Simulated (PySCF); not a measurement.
C6H9N3S: results and run times by method

C6H9N3S (SMILES C=Cn1nc(C)c(SC)n1) has 19 atoms, and is taken here as neutral and with spin multiplicity 1. An NMR calculation at the PBE0/pcSseg-1 level (222 basis functions) finished in 43 s in PySCF, on 1 thread of an Arm Neoverse V2.

Neighbour distances include: C–S 1.74 to 1.80 Å, N–N 1.32 to 1.33 Å, C–N 1.32 to 1.40 Å, C–C 1.33 to 1.48 Å. NMR calculations, computed with PySCF 2.14.0 (with in-house routines). Settings: pcSseg-1 (222 functions); density fitting. Hardware for each run: 1 thread of an Arm Neoverse V2.

Method  Mean C shielding (ppm)  Mean H shielding (ppm)  HOMO–LUMO gap (eV)  Wall time  Notes
B97-2   90.5                    27.82                   4.93                41 s
PBE0    89.2                    27.55                   5.18                43 s       continuum solvent, tetrahydrofuran

No cost ratio is given, since the runs differ in settings.

Times are wall-clock times, each measured once on a shared host, where other jobs can slow it. Results belong to these settings; their convergence is not shown here.
